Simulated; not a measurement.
What PBE and CCSD(T) cost for C5H12S

C5H12S has 18 atoms, and is taken here with a charge of +1 and with spin multiplicity 2. A run at the CCSD(T)/def2-TZVPP level (365 basis functions) needed 2.2 min, on one NVIDIA H100 GPU and 2 threads of an AMD EPYC 7R13 (Zen 3). Every run below took under five minutes.

Neighbour distances: C–S 1.83 Å, C–C 1.52 to 1.53 Å, S–H 1.34 Å, C–H 1.09 to 1.10 Å. Single points, run with an electronic-structure code. Settings: unrestricted. Each run used one NVIDIA H100 GPU and 2 threads of an AMD EPYC 7R13 (Zen 3).

Method     Basis                       Energy (hartree)  Correlation energy (hartree)  Wall time  Notes
PBE-D4     def2-TZVPP (365 functions)  −595.27341        –                             15 s
r²SCAN-D4  def2-TZVPP (365 functions)  −595.56756        –                             13 s
B3LYP-D4   def2-TZVPP (365 functions)  −595.76293        –                             10 s
PBE0-D4    def2-TZVPP (365 functions)  −595.34128        –                             11 s
ωB97M-V    def2-TZVPP (365 functions)  −595.56789        –                             20 s
B2PLYP     def2-TZVPP (365 functions)  −595.38988        –                             15 s       10 frozen orbitals
MP2        def2-QZVPP (715 functions)  −594.76818        −1.09307                      16 s       10 frozen orbitals
CCSD(T)    def2-TZVPP (365 functions)  −594.80179        −1.14728                      2.2 min    10 frozen orbitals

No ratio to PBE-D4/def2-TZVPP is drawn for the higher levels, because of different settings or searches for a lower state.

The CCSD(T)/def2-TZVPP run was launched with:
    dft run in.yaml --threads 2 --pin off --events-out ev --progress --plain --max-ram 32768MiB --backend cuda --devices 0, --max-vram 18GiB

Each time is the wall time of a single run on a shared host, where other jobs can slow it. Other jobs may have used the GPU too. The program was a development build of December 2026, and later builds may differ in speed. Unless noted, its times include a search for a lower state from other starts. Results belong to these settings; their convergence is not shown here.
